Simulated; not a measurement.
# SrSnO3: results and run times by method

The system is a periodic cell of composition SrSnO3. A run at the HSE06 level (40 atoms, 1×1×1 k mesh) finished in 25 s, on one NVIDIA H100 GPU and 2 threads of an AMD EPYC 7R13 (Zen 3). Every run below took under a minute.

Cell: 40 atoms, space group Pm-3m, edges of 8.117 Å, angles of 90°, 13.37 Å³ per atom. Single points with forces, populations and analysis of states, run with an electronic-structure code. Settings: a 1×1×1 k mesh; no spin polarisation.

| Method | Basis | Gap (eV) | Wall time | Hardware | Notes |
| --- | --- | --- | --- | --- | --- |
| r²SCAN | PAW, 500 eV | 2.18 | 15 s | 2 threads, AMD EPYC 7R13 (Zen 3) | also fields on a grid |
| HSE06 | PAW, 420 eV | 3.17 | 25 s | 1 × NVIDIA H100 + 2 threads, AMD EPYC 7R13 (Zen 3) |  |

No ratio is drawn from the two times, since the runs differ in hardware and settings.

The HSE06 run was launched with `dft run in.yaml --threads 2 --pin off --max-ram 30400MiB --runs-dir r --events-out ev --progress --plain --backend cuda --devices 0, --max-vram 18GiB`.

Times are wall-clock times, each measured once on a shared host, where other jobs can slow it. Other jobs may have used the GPU too. The times of the program are those of a development build of December 2026. Gaps are read on the k mesh, which can miss the band edges. The 1×1×1 mesh is coarse, and a denser one would cost more. Results belong to these settings; their convergence is not shown here.
